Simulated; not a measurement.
# How long does RPA@PBE take for C23?

C23 has 23 atoms, and is taken here with a charge of −1 and with spin multiplicity 2. A run at the RPA@PBE/def2-SVP level (322 basis functions) finished in 6.0 s, on one NVIDIA H100 GPU and 2 threads of an AMD EPYC 7R13 (Zen 3), building on an earlier run. Every run below took under a minute.

Neighbour distances: C–C 1.26 to 1.48 Å. Single points, computed with an electronic-structure code. Settings: unrestricted; no search from other starts; started from an earlier run. Each one ran with one NVIDIA H100 GPU and 2 threads of an AMD EPYC 7R13 (Zen 3).
- PBE-D4 (def2-SVP, 322 functions): 4.1 s; energy −874.09229 hartree
- r²SCAN-D4 (def2-TZVP, 713 functions; density fitting): 11 s; energy −875.56660 hartree
- B3LYP-D4 (def2-TZVP, 713 functions; density fitting): 8.5 s; energy −876.08437 hartree
- PBE0-D4 (def2-SVP, 322 functions): 5.5 s; energy −874.02001 hartree
- MP2 (def2-SVP, 322 functions; 23 frozen orbitals): 6.5 s; energy −871.96164 hartree, correlation energy −2.39645 hartree
- RPA@PBE (def2-SVP, 322 functions; 23 frozen orbitals): 6.0 s; energy −873.49093 hartree, correlation energy −4.28965 hartree

No ratio to PBE-D4/def2-SVP is drawn for the higher levels, because of different settings or a start from an earlier run. ⟨S²⟩ of the unrestricted determinant reaches 6.20, against 0.75 for a pure spin state.

The RPA@PBE/def2-SVP run was launched with `dft run in.yaml --threads 2 --pin off --events-out ev --progress --plain --max-ram 22528MiB --backend cuda --devices 0, --max-vram 18GiB`.

Each time is the wall time of a single run on a host shared with other jobs, which makes it rough. Other jobs may have used the GPU too. The program was a development build of December 2026, and later builds may differ in speed. The results hold for the settings shown, and need not be converged.
